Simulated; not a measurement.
CH3AuF3P: results and run times by method

CH3AuF3P (SMILES [CH3][Au-][P+](F)(F)F) has 9 atoms, and is taken here as neutral and with spin multiplicity 1. A run at the CCSD(T)/def2-TZVPP level (264 basis functions) finished in 14 min, on 4 threads of an Arm Neoverse V1.

Neighbour distances: Au–P 2.23 Å, Au–C 2.05 Å, P–F 1.55 Å, C–H 1.09 Å. Single points, run with an electronic-structure code. Settings: core potential. Each run used 4 threads of an Arm Neoverse V1.

Method     Basis                       Energy (hartree)  Correlation energy (hartree)  HOMO–LUMO gap (eV)  Dipole (D)  Wall time  Notes
LDA        def2-TZVPP (264 functions)  −813.14280        –                             4.39                –           1.8 s
revPBE-D4  def2-TZVPP (264 functions)  −816.76640        –                             4.36                –           2.9 s
B97M-V     def2-TZVPP (264 functions)  −816.62849        –                             4.44                –           14 s
r²SCAN-D4  def2-TZVPP (264 functions)  −816.74095        –                             4.73                1.58        7.5 s      also forces
HSE06-D4   def2-TZVPP (264 functions)  −816.36068        –                             5.35                –           4.8 s
LC-ωPBE    def2-TZVPP (264 functions)  −816.57279        –                             10.63               –           3.5 s
PBE0-D4    def2-TZVPP (264 functions)  −816.38229        –                             6.11                –           4.3 s
B2PLYP     def2-TZVPP (264 functions)  −816.39086        –                             –                   –           8.5 s      9 frozen orbitals
MP2        def2-QZVPP (476 functions)  −815.69553        −1.91758                      –                   –           29 s       9 frozen orbitals
RPA@PBE    def2-TZVPP (264 functions)  −816.13930        −2.48378                      –                   –           9.5 s      9 frozen orbitals
CCSD(T)    def2-TZVPP (264 functions)  −815.50804        −1.75929                      –                   –           14 min     9 frozen orbitals

On like hardware and at like settings, B2PLYP/def2-TZVPP took about 4.9 times as long as LDA/def2-TZVPP, RPA@PBE/def2-TZVPP about 5.4 times and CCSD(T)/def2-TZVPP about 470 times. No ratio to LDA/def2-TZVPP is drawn for r²SCAN-D4/def2-TZVPP or MP2/def2-QZVPP, since the runs differ in settings.

The CCSD(T)/def2-TZVPP run was launched with:
    dft run in.yaml --threads 4 --pin off --events-out ev --progress --plain --max-ram 11315MiB

Each time is the wall time of a single run on a host shared with other jobs, which makes it rough. The program was a development build of December 2026, and later builds may differ in speed. Unless noted, its times include a search for a lower state from other starts. The results hold for the settings shown, and need not be converged.
